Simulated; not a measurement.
GaNH5O2Br at 2 levels of theory: results, times and hardware

GaNH5O2Br has 10 atoms, and is taken here as neutral and with spin multiplicity 1. A geometry optimisation at the PBE0/def2-SVP level (131 basis functions) took 97 s, on 4 threads of an Arm Neoverse V2.

Neighbour distances at the start include: Ga–O 1.78 to 1.80 Å, Ga–N 1.80 Å, Br–H 1.50 Å, O–H 0.96 Å. No bond of normal length joins GaNH4O2 and HBr, which come within 2.20 Å. Geometry optimisation, computed with an electronic-structure code. Settings: def2-SVP (131 functions). PBE0 took 97 s on 4 threads of an Arm Neoverse V2. Result: energy −4705.85835 hartree, dipole 1.49 D.

Neighbour distances at the start include: Ga–O 1.79 to 1.80 Å, Ga–N 1.90 Å, Br–H 1.51 Å, O–H 0.97 Å. No bond of normal length joins GaNH4O2 and HBr, which come within 2.25 Å. Geometry optimisation, computed with an electronic-structure code. Settings: def2-SVP (131 functions). PBE took 26 s on 4 threads of an Arm Neoverse V1. Result: energy −4705.74605 hartree, dipole 3.87 D.

The PBE0 run was launched with:
    dft run input.yaml --threads 4 --pin off --max-ram 5120MiB --backend cpu --events-out ev --progress --plain --runs-dir out

Times are wall-clock times, each measured once on a shared host, where other jobs can slow it. The times of the program are those of a development build of December 2026. Unless noted, its times include a search for a lower state from other starts. The results hold for the settings shown, and need not be converged.
